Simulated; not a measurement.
# The cost of calculations on AlGeHOCl

AlGeHOCl (SMILES [OH][Al][Ge][Cl]) has 5 atoms, and is taken here as neutral and with spin multiplicity 2. A run at the r²SCAN-D4/def2-SVP level (87 basis functions) finished in 4.5 s, on 1 thread of an Intel Xeon at 2.7 GHz.

Neighbour distances: Ge–Cl 2.21 Å, Al–Ge 2.43 Å, Al–O 1.65 Å, O–H 0.95 Å. Single points, computed with an electronic-structure code. Settings: unrestricted. Hardware for each run: 1 thread of an Intel Xeon at 2.7 GHz.
- r²SCAN-D4 (def2-SVP, 87 functions; no search from other starts): 4.5 s; energy −2854.88229 hartree
- HF (STO-3G, 42 functions): 1.3 s; energy −2819.78029 hartree

No cost ratio is given, since the runs differ in settings.

The r²SCAN-D4/def2-SVP run was launched with `dft run input.yaml --threads 1 --pin off --max-ram 2610MiB --events-out events.jsonl --progress --plain --runs-dir runs`.

Times are wall-clock times, each measured once on a host shared with other jobs, which makes it rough. The program was a development build of December 2026, and later builds may differ in speed. Unless noted, its times include a search for a lower state from other starts. Results belong to these settings; their convergence is not shown here.
